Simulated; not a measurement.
How long does r²SCAN take for C4H8GeSe?

C4H8GeSe (SMILES [GeH3][CH]1C=CC[Se]1) has 14 atoms, and is taken here as neutral and with spin multiplicity 1. A run at the r²SCAN-D4/def2-SVP level (160 basis functions) needed 2.0 s, on 4 threads of an Arm Neoverse V2.

Neighbour distances include: C–Se 1.98 to 1.99 Å, Ge–C 1.99 Å, C–C 1.32 to 1.49 Å, Ge–H 1.49 to 1.50 Å. Single points, computed with an electronic-structure code. Hardware for each run: 4 threads of an Arm Neoverse V2.

Method     Basis                     Energy (hartree)  Wall time  Notes
r²SCAN-D4  def2-SVP (160 functions)  −4634.98906       2.0 s      no search from other starts
HF         STO-3G (64 functions)     −4579.59837       0.30 s

No ratio is drawn from the two times, since the runs differ in settings.

The r²SCAN-D4/def2-SVP run was launched with:
    dft run input.yaml --threads 4 --pin off --max-ram 7830MiB --events-out events.jsonl --progress --plain --runs-dir runs

Each time is the wall time of a single run on a host shared with other jobs, which makes it rough. The program was a development build of December 2026, and later builds may differ in speed. Unless noted, its times include a search for a lower state from other starts. Results belong to these settings; their convergence is not shown here.
